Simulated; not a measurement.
# Timings for LiRhIn2: PBE and r²SCAN

The system is a crystal of composition LiRhIn2. A relaxation of cell and atoms at the r²SCAN level (4 atoms, 12×12×12 k mesh) needed 79 s, on 1 thread of an Arm Neoverse V1. Every run below took under five minutes.

Starting cell: 4 atoms, space group Fm-3m, edges of 4.576 Å, angles of 60°, 16.94 Å³ per atom. Relaxations of cell and atoms, run with an electronic-structure code. Settings: a 12×12×12 k mesh; no spin polarisation.

| Method | Basis | Relaxed volume (Å³/atom) | Gap (eV) | Wall time | Hardware |
| --- | --- | --- | --- | --- | --- |
| PBE | PAW, 420 eV | 17.37 | none | 37 s | 1 thread, Arm Neoverse V2 |
| r²SCAN | PAW, 500 eV | 16.87 | none | 79 s | 1 thread, Arm Neoverse V1 |

No ratio is drawn from the two times, since the runs differ in hardware and settings.

The r²SCAN run was launched with `dft run input.yaml --threads 1 --pin off --max-ram 2560MiB --backend cpu --events-out ev --progress --plain --runs-dir out`.

Times are wall-clock times, each measured once on a host shared with other jobs, which makes it rough. The program was a development build of December 2026, and later builds may differ in speed. The results hold for the settings shown, and need not be converged.
